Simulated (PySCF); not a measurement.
# What PBE0 and B3LYP cost for C10H17PSi

C10H17PSi (SMILES C[Si](C)(C)CPc1ccccc1) has 29 atoms, and is taken here as neutral and with spin multiplicity 1. An NMR calculation at the B3LYP/pcSseg-1 level (303 basis functions) took 3.4 min in PySCF, on 1 thread of an AMD EPYC 7R43 (Zen 3).

Neighbour distances include: C–P 1.84 to 1.86 Å, Si–C 1.88 to 1.90 Å, C–C 1.39 to 1.40 Å, P–H 1.43 Å. NMR calculations, run with PySCF 2.14.0 (with in-house routines). Settings: pcSseg-1 (303 functions); density fitting. Hardware for each run: 1 thread of an AMD EPYC 7R43 (Zen 3).

| Method | Mean C shielding (ppm) | Mean H shielding (ppm) | HOMO–LUMO gap (eV) | Wall time | Notes |
| --- | --- | --- | --- | --- | --- |
| B3LYP | 94.0 | 28.82 | 5.71 | 3.4 min |  |
| PBE0 | 99.8 | 28.65 | 6.07 | 3.2 min | also field gradients and fields on a grid |

No cost ratio is given, since the runs differ in settings.

Times are wall-clock times, each measured once on a host shared with other jobs, which makes it rough. The results hold for the settings shown, and need not be converged.
